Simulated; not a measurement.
# The cost of calculations on Ba2PCl

The system is a crystal of composition Ba2PCl. A relaxation of cell and atoms at the r²SCAN+rVV10 level (8 atoms, 4×4×4 k mesh) finished in 1.8 min, on 2 threads of an AMD EPYC 7R13 (Zen 3). Every run below took under ten minutes.

Starting cell: 8 atoms, space group Cmcm, edges of 5.958, 5.958 and 8.210 Å, angles of 90°, 90° and 91.6°, 36.41 Å³ per atom. Relaxation of cell and atoms, computed with an electronic-structure code. Settings: plane waves to 500 eV with PAW; a 4×4×4 k mesh; no spin polarisation. r²SCAN+rVV10 took 1.8 min on 2 threads of an AMD EPYC 7R13 (Zen 3). Result: relaxed volume 37.26 Å³/atom, gap 0.20 eV.

Starting cell: 16 atoms, space group P1, edges of 6.532, 6.545 and 12.454 Å, angles of 90°, 90.5° and 107.7°, 31.69 Å³ per atom. Relaxation of cell and atoms, run with an electronic-structure code. Further output: fields on a grid. Settings: plane waves to 420 eV with PAW; a 4×4×2 k mesh; no spin polarisation. PBEsol took 9.1 min on one NVIDIA H100 GPU and 2 threads of an AMD EPYC 7R13 (Zen 3). Result: relaxed volume 33.70 Å³/atom, gap 0.68 eV.

A busy host probably lengthened the run of PBEsol.

The r²SCAN+rVV10 run was launched with `dft run input.yaml --threads 2 --pin off --max-ram 29491MiB --backend cpu --events-out ev --progress --plain --runs-dir out`.

Each time is the wall time of a single run on a host shared with other jobs, which makes it rough. Other jobs may have used the GPU too. The times of the program are those of a development build of December 2026. Gaps are read on the k mesh, which can miss the band edges. The results hold for the settings shown, and need not be converged.
